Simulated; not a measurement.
In2O2 at 5 levels of theory: results, times and hardware

In2O2 has 4 atoms, and is taken here as neutral and with spin multiplicity 1. A run at the PBE0-D4/def2-TZVP level (162 basis functions) finished in 2.0 s, on 4 threads of an Arm Neoverse V1, building on an earlier run. Every run below took under ten seconds.

Neighbour distances: In–In 2.95 Å, In–O 2.06 Å. Single points, computed with an electronic-structure code. Settings: def2-TZVP (162 functions); no search from other starts; core potential; started from an earlier run. Each run used 4 threads of an Arm Neoverse V1.

Method     Energy (hartree)  HOMO–LUMO gap (eV)  Wall time  Notes
LDA        −529.12769        1.08                1.1 s
PBE-D4     −530.67136        1.09                1.6 s      also forces
r²SCAN-D4  −530.87304        1.20                3.1 s
PBE0-D4    −530.63020        2.38                2.0 s
ωB97M-V    −530.63702        5.57                7.5 s

No ratio to PBE-D4 is drawn for r²SCAN-D4, PBE0-D4 or ωB97M-V, since the runs differ in settings.

The PBE0-D4 run was launched with:
    dft run in.yaml --threads 4 --pin off --events-out ev --progress --plain --max-ram 4787MiB

Each time is the wall time of a single run on a host shared with other jobs, which makes it rough. The program was a development build of December 2026, and later builds may differ in speed. The results hold for the settings shown, and need not be converged.
